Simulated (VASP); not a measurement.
# WS (Pm-3m) in VASP: a series of runs, part 2 of 2

VASP 6.6.1. The steps go on from the part before.

## Step 4: Elastic constants, PBE

Input file INCAR:

```
SYSTEM = WS
PREC = Accurate
ENCUT = 600
EDIFF = 1E-8
ISMEAR = -1
SIGMA = 0.05
LREAL = .FALSE.
LASPH = .TRUE.
NELM = 80
ALGO = Normal
ISIF = 3
LWAVE = .FALSE.
LCHARG = .FALSE.
GGA = PE
NBANDS = 17
IBRION = 6
NFREE = 2
POTIM = 0.015
NSW = 1
```

Input file KPOINTS:

```
Automatic mesh
0
G
  7 7 7
  0 0 0
```

Input file POSCAR:

```
WS
1.0
    3.0078900000      0.0000000000      0.0000000000
    0.0000000000      3.0078900000      0.0000000000
    0.0000000000      0.0000000000      3.0078900000
W S
1 1
Direct
    0.5000000000      0.5000000000      0.5000000000
    0.0000000000      0.0000000000      0.0000000000
```

On the command line:

```
cat potpaw_PBE.64/W_sv/POTCAR potpaw_PBE.64/S/POTCAR > POTCAR
mpirun -np 1 vasp_std > vasp.out
```

Wall time 5.3 min (1 thread of Intel Xeon 8259CL, shared host); peak memory 0.23 GiB.

The run converged. Its results:

```
Elastic constants C11, C12, C44                         : 374, 179, 26 GPa
Voigt bulk modulus                                      : 244 GPa
Highest phonon frequency at Γ, LO-TO splitting left out : 170 cm⁻¹
```

Phonon frequencies in cm⁻¹ (negative: imaginary):
```csv
q point,frequencies
"(0.000, 0.000, 0.000)",0 0 0 170 170 170
```

Elastic tensor in Voigt notation (GPa, in the Cartesian axes of the cell as first typed):
```
374 179 179   0   0   0
179 374 179   0   0   0
179 179 374   0   0   0
  0   0   0  26   0   0
  0   0   0   0  26   0
  0   0   0   0   0  26
```

Clamped-ion elastic tensor (GPa):
```
374 179 179   0   0   0
179 374 179   0   0   0
179 179 374   0   0   0
  0   0   0  26   0   0
  0   0   0   0  26   0
  0   0   0   0   0  26
```

On the elastic constants: the cell is under a pressure of 0.78 GPa, the mean of the first three numbers on OUTCAR's first "in kB" line. That line isn't among those quoted here. By the convention of its IBRION = 6 tables, VASP leaves the pressure out of the nine constants of the upper-left block (C11, C12, …, C33). The slopes of stress against strain, which give the moduli and decide stability, include it. So 0.78 GPa was added to those nine, and the others, such as C44, are unchanged. That makes C11 374 GPa in place of 373, and the Voigt bulk modulus 244 GPa in place of 243.

Caveat: spin-orbit coupling is left out, which moves the levels of the heavy elements.

## Step 5: Vibrations by perturbation theory, LDA

Input file INCAR:

```
SYSTEM = WS
ALGO = Normal
EDIFF = 1E-8
ENCUT = 520
IBRION = 8
ISIF = 2
ISMEAR = -1
LASPH = .True.
LCHARG = .True.
LREAL = .False.
LWAVE = .False.
NBANDS = 17
NELM = 80
NSW = 1
PREC = Accurate
SIGMA = 0.05
```

Input file KPOINTS:

```
k-points
0
Gamma
  7 7 7
  0 0 0
```

POSCAR is that of step 4.

Potentials or basis: VASP PAW LDA potentials, release 64 (W_sv, S).

On the command line:

```
cat potpaw_LDA.64/W_sv/POTCAR potpaw_LDA.64/S/POTCAR > POTCAR
mpirun -np 1 vasp_std > vasp.out
```

OUTCAR:

```text
SYSTEM = WS
   EDIFF = 1E-8
   ENCUT = 520
   IBRION = 8
   ISIF = 2
   ISMEAR = -1
   LASPH = .True.
   LREAL = .False.
   NELM = 80
   NSW = 1
   PREC = Accurate

 ion  position               nearest neighbor table
   1  0.500  0.500  0.500-   2 2.60   2 2.60   2 2.60   2 2.60   2 2.60   2 2.60   2 2.60   2 2.60

   2  0.000  0.000  0.000-   1 2.60   1 2.60   1 2.60   1 2.60   1 2.60   1 2.60   1 2.60   1 2.60

  LATTYP: Found a simple cubic cell.
 ALAT       =     3.0078900000

  Lattice vectors:

 A1 = (   3.0078900000,   0.0000000000,   0.0000000000)
 A2 = (   0.0000000000,   3.0078900000,   0.0000000000)
 A3 = (   0.0000000000,   0.0000000000,   3.0078900000)

Analysis of symmetry for initial positions (statically):
=====================================================================
 Subroutine PRICEL returns:
 Original cell was already a primitive cell.

 Routine SETGRP: Setting up the symmetry group for a
 simple cubic supercell.

 Subroutine GETGRP returns: Found 48 space group operations
 (whereof 48 operations were pure point group operations)
 out of a pool of 48 trial point group operations.

The static configuration has the point symmetry O_h .

Analysis of symmetry for dynamics (positions and initial velocities):
=====================================================================
 Subroutine PRICEL returns:
 Original cell was already a primitive cell.

 Routine SETGRP: Setting up the symmetry group for a
 simple cubic supercell.

 Subroutine GETGRP returns: Found 48 space group operations
 (whereof 48 operations were pure point group operations)
 out of a pool of 48 trial point group operations.

The dynamic configuration has the point symmetry O_h .

 Subroutine INISYM returns: Found 48 space group operations
 (whereof 48 operations are pure point group operations),
 and found     1 'primitive' translations

----------------------------------------------------------------------------------------

                                     Primitive cell

  volume of cell :      27.2136

  direct lattice vectors                    reciprocal lattice vectors
     3.007890000  0.000000000  0.000000000     0.332458966  0.000000000  0.000000000
     0.000000000  3.007890000  0.000000000     0.000000000  0.332458966  0.000000000
     0.000000000  0.000000000  3.007890000     0.000000000  0.000000000  0.332458966

  length of vectors
     3.007890000  3.007890000  3.007890000     0.332458966  0.332458966  0.332458966

  position of ions in fractional coordinates (direct lattice)
     0.500000000  0.500000000  0.500000000
     0.000000000  0.000000000  0.000000000

  ion indices of the primitive-cell ions
   primitive index   ion index
                 1           1
                 2           2
[... 116 lines left out ...]

 E-fermi :  12.5539     XC(G=0): -13.4123

 val. band max:       12.5478424016   @ k =   0.4286   0.2857   0.1429
 cond. band min:      12.5721853959   @ k =   0.4286   0.4286   0.0000
 fundamental gap:      0.0243429943
 Fermi energy:        12.5539422530

 k-point     1 :       0.0000    0.0000    0.0000
  band No.  band energies     occupation
      1     -61.4396      2.00000
      2     -25.7828      2.00000
      3     -25.7828      2.00000
      4     -25.7828      2.00000
      5      -4.9894      2.00000
      6       7.9444      2.00000
[... 379 lines left out ...]
      6       3.8979      2.00000
[... 9 lines left out ...]
     16      18.7302      0.00000
     17      23.6282      0.00000

------------------------ aborting loop because EDIFF is reached ----------------------------------------

  FORCE on cell =-STRESS in cart. coord.  units (eV):
  Direction    XX          YY          ZZ          XY          YZ          ZX
  --------------------------------------------------------------------------------------
  -------------------------------------------------------------------------------------
  Total       -1.7617641     -1.7617641     -1.7617641     -0.0000000     -0.0000000     -0.0000000
  in kB     -103.7223829   -103.7223829   -103.7223829     -0.0000000     -0.0000000     -0.0000000
  external PRESSURE =    -103.7223829 kB  Pullay stress =       0.0000000 kB

 VOLUME and BASIS-vectors are now :
 -----------------------------------------------------------------------------
  energy-cutoff  :      520.00
  volume of cell :       27.21
      direct lattice vectors                 reciprocal lattice vectors
     3.007890000  0.000000000  0.000000000     0.332458966  0.000000000  0.000000000
     0.000000000  3.007890000  0.000000000     0.000000000  0.332458966  0.000000000
     0.000000000  0.000000000  3.007890000     0.000000000  0.000000000  0.332458966

 POSITION                                       TOTAL-FORCE (eV/Angst)
 -----------------------------------------------------------------------------------
      1.50395      1.50395      1.50395         0.000000      0.000000      0.000000
      0.00000      0.00000      0.00000         0.000000      0.000000      0.000000
 -----------------------------------------------------------------------------------
    total drift:                                0.000000     -0.000000     -0.000000

  FREE ENERGIE OF THE ION-ELECTRON SYSTEM (eV)
  ---------------------------------------------------
  free  energy   TOTEN  =       -18.7783452403 eV

  energy  without entropy=      -18.7598719194  energy(sigma->0) =      -18.76910858

[... ionic steps 2 to 3 ...]

--------------------------------------- Ionic step        4  -------------------------------------------

------------------------ aborting loop because EDIFF is reached ----------------------------------------

[... ionic steps 5 to 6 ...]

--------------------------------------- Ionic step        7  -------------------------------------------

 Free energy of the ion-electron system (eV)
  ---------------------------------------------------
  ---------------------------------------------------
  free energy    TOTEN  =        -0.09702409 eV

  energy without entropy =       -0.09702409

------------------------ aborting loop because EDIFF is reached ----------------------------------------

 INTERNAL STRAIN TENSOR  FOR ION    2  DIRECTION 1   (eV/Angst):
 -----------------------------------------------------------------------------
    -0.01153  0.00000 -0.00000
     0.00000  0.00761  0.00000
     0.00000  0.00000  0.00761

 INTERNAL STRAIN TENSOR FOR ION    2 for displacements in x,y,z  (eV/Angst):
          X           Y           Z          XY          YZ          ZX
  --------------------------------------------------------------------------------
  x     0.00000     0.00000     0.00000     0.00000     0.00000     0.00000
  y     0.00000     0.00000     0.00000     0.00000     0.00000     0.00000
  z     0.00000     0.00000     0.00000     0.00000     0.00000     0.00000

 SECOND DERIVATIVES (NOT SYMMETRIZED)
 ------------------------------------
               1X          1Y          1Z          2X          2Y          2Z
  1X    -2.368970    0.000000    0.000000    2.368970   -0.000000   -0.000000
  1Y     0.000000   -2.368970    0.000000   -0.000000    2.368970   -0.000000
  1Z     0.000000    0.000000   -2.368970   -0.000000   -0.000000    2.368970
  2X     2.382232    0.000000   -0.000000   -2.382232   -0.000000    0.000000
  2Y     0.000000    2.382232    0.000000   -0.000000   -2.382232   -0.000000
  2Z     0.000000    0.000000    2.382232   -0.000000   -0.000000   -2.382232

 Eigenvectors and eigenvalues of the dynamical matrix
 ----------------------------------------------------

   1 f  =    4.615848 THz    29.002231 2PiTHz  153.968130 cm-1    19.089607 meV
             X         Y         Z           dx          dy          dz
      1.503945  1.503945  1.503945     0.384458   -0.000000    0.000000
      0.000000  0.000000  0.000000    -0.923143   -0.000000    0.000000
[... 21 lines left out ...]
   6 f/i=    0.004573 THz     0.028730 2PiTHz    0.152523 cm-1     0.018910 meV
             X         Y         Z           dx          dy          dz
      1.503945  1.503945  1.503945     0.834816   -0.345345    0.189768
      0.000000  0.000000  0.000000     0.347673   -0.143824    0.079032

--------------------------------------------------------------------------------------------------------

 ELASTIC MODULI CONTR FROM IONIC RELAXATION (kBar)
 Direction    XX          YY          ZZ          XY          YZ          ZX
 --------------------------------------------------------------------------------
 XX           0.0000      0.0000      0.0000      0.0000      0.0000      0.0000
 YY           0.0000      0.0000      0.0000      0.0000      0.0000      0.0000
 ZZ           0.0000      0.0000      0.0000      0.0000      0.0000      0.0000
 XY           0.0000      0.0000      0.0000      0.0000      0.0000      0.0000
 YZ           0.0000      0.0000      0.0000      0.0000      0.0000      0.0000
 ZX           0.0000      0.0000      0.0000      0.0000      0.0000      0.0000
 --------------------------------------------------------------------------------
```

OSZICAR:

```text
N       E                     dE             d eps       ncg     rms          rms(c)
DAV:   1     0.153116017463E+03    0.15312E+03   -0.11765E+04   680   0.126E+03
DAV:   2    -0.146168490543E+02   -0.16773E+03   -0.16354E+03   795   0.357E+02
DAV:   3    -0.193569594787E+02   -0.47401E+01   -0.46931E+01   748   0.560E+01
[... 44 lines left out ...]
RMM:   3    -0.967837581046E-01   -0.15616E-03   -0.40642E-04  2392   0.115E-01    0.570E-02
RMM:   4    -0.970009008110E-01   -0.21714E-03   -0.66906E-05  2462   0.479E-02    0.119E-02
RMM:   5    -0.970202894803E-01   -0.19389E-04   -0.44966E-06  2556   0.138E-02    0.623E-03
RMM:   6    -0.970183631256E-01    0.19264E-05   -0.43422E-07  2488   0.358E-03    0.376E-03
RMM:   7    -0.970240928593E-01   -0.57297E-05   -0.44034E-08  2401   0.133E-03    0.363E-04
RMM:   8    -0.970240868244E-01    0.60348E-08   -0.57528E-09  2607   0.322E-04    0.229E-04
 Linear response finished
```

Wall time 92 s (1 thread of Intel Xeon 8259CL, shared host); peak memory 0.18 GiB.

What came out:

```
Highest phonon frequency at Γ, LO-TO splitting left out : 154 cm⁻¹
```

Phonon frequencies in cm⁻¹ (negative: imaginary):
```csv
q point,frequencies
"(0.000, 0.000, 0.000)",0 0 0 154 154 154
```

Caveat: the cell stands under pressure or tension, which shifts response properties; spin-orbit coupling is left out, which moves the levels of the heavy elements.

## Step 6: Elastic constants, LDA

Input file INCAR:

```
ALGO     = Normal         # electronic algorithm
EDIFF    = 1E-8           # SCF threshold, eV
ENCUT    = 600            # plane-wave cutoff, eV
IBRION   = 6              # ionic algorithm
ISIF     = 3              # what is computed and relaxed
ISMEAR   = -1             # smearing method
LASPH    = T              # aspherical terms in the spheres
LCHARG   = F              # write CHGCAR
LREAL    = F              # projectors in reciprocal space
LWAVE    = F              # write WAVECAR
NELM     = 80             # most SCF steps
NFREE    = 2            
NSW      = 1              # ionic steps
POTIM    = 0.015          # step
PREC     = Accurate       # precision mode
SIGMA    = 0.05           # smearing width, eV
```

Input file KPOINTS:

```
k-points
0
Gamma
  7 7 7
```

POSCAR is that of step 5.

Potentials or basis: VASP PAW LDA potentials, release 64 (W_sv, S).

On the command line:

```
cat potpaw_LDA.64/W_sv/POTCAR potpaw_LDA.64/S/POTCAR > POTCAR
mpirun -np 1 vasp_std > vasp.out
```

It took 5.4 min on 1 thread of Intel Xeon 8259CL, shared host; peak memory 0.2 GiB.

The run converged. Its results:

* Elastic constants C11, C12, C44: 355, 162, 25 GPa
* Voigt bulk modulus: 226 GPa
* Highest phonon frequency at Γ, LO-TO splitting left out: 152 cm⁻¹

Phonon frequencies in cm⁻¹ (negative: imaginary):
```
              q point        frequencies
(0.000, 0.000, 0.000)  0 0 0 152 152 152
```

Elastic tensor in Voigt notation (GPa, in the Cartesian axes of the cell as first typed):
```
355 162 162   0   0   0
162 355 162   0   0   0
162 162 355   0   0   0
  0   0   0  25   0   0
  0   0   0   0  25   0
  0   0   0   0   0  25
```

Clamped-ion elastic tensor (GPa):
```
355 162 162   0   0   0
162 355 162   0   0   0
162 162 355   0   0   0
  0   0   0  25   0   0
  0   0   0   0  25   0
  0   0   0   0   0  25
```

On the elastic constants: here the cell is under a tension of 10.3 GPa (a pressure of −10.3 GPa), so 10.3 GPa was taken from the nine constants of the upper-left block (C11, C12, …, C33). That makes C11 355 GPa in place of 366, and the Voigt bulk modulus 226 GPa in place of 237.

Caveat: the cell is under stress, which shifts elastic constants; spin-orbit coupling is left out, which moves the levels of the heavy elements.
